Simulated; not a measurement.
# How long does r²SCAN take for C6H5ClOS?

C6H5ClOS (SMILES Cc1cc(Cl)oc(=S)c1) has 14 atoms, and is taken here as neutral and with spin multiplicity 1. A run at the r²SCAN-D4/def2-SVP level (159 basis functions) finished in 3.6 s, on 4 threads of an Arm Neoverse V1. Every run below took under ten seconds.

Neighbour distances include: C–Cl 1.71 Å, C–S 1.64 Å, C–O 1.33 to 1.38 Å, C–C 1.35 to 1.49 Å. Single points, computed with an electronic-structure code. Hardware for each run: 4 threads of an Arm Neoverse V1.
- r²SCAN-D4 (def2-SVP, 159 functions; no search from other starts): 3.6 s; energy −1164.52222 hartree
- HF (STO-3G, 58 functions): 0.34 s; energy −1148.87670 hartree

No cost ratio is given, since the runs differ in settings.

The r²SCAN-D4/def2-SVP run was launched with `dft run input.yaml --threads 4 --pin off --max-ram 7830MiB --events-out events.jsonl --progress --plain --runs-dir runs`.

Times are wall-clock times, each measured once on a host shared with other jobs, which makes it rough. The times of the program are those of a development build of December 2026. Unless noted, its times include a search for a lower state from other starts. Results belong to these settings; their convergence is not shown here.
